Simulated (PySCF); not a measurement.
# Timings for C5H7N: CAM-B3LYP and PBE0

C5H7N (SMILES C=NC=C1CC1) has 13 atoms, and is taken here as neutral and with spin multiplicity 1. An NMR calculation at the PBE0/pcSseg-1 level (137 basis functions) finished in 23 s in PySCF, on 1 thread of an Intel Xeon at 2.5 GHz.

Neighbour distances: C–N 1.27 to 1.39 Å, C–C 1.33 to 1.53 Å, C–H 1.10 to 1.11 Å. TDDFT calculation with polarisability, run with PySCF 2.14.0 (with in-house routines). Settings: def2-SVPD (176 functions); density fitting; continuum solvent, acetonitrile. CAM-B3LYP (6 singlets) took 44 s on 1 thread of an Intel Xeon at 2.5 GHz. Result: lowest singlet excitation 4.72 eV, HOMO–LUMO gap 8.16 eV.

The geometry is the same as above. NMR calculation, computed with PySCF 2.14.0 (with in-house routines). Settings: pcSseg-1 (137 functions); density fitting; continuum solvent, benzene. PBE0 took 23 s on 1 thread of an Intel Xeon at 2.5 GHz. Result: mean C shielding 95.2 ppm, mean H shielding 27.33 ppm, HOMO–LUMO gap 5.83 eV.

Times are wall-clock times, each measured once on a host shared with other jobs, which makes it rough. Results belong to these settings; their convergence is not shown here.
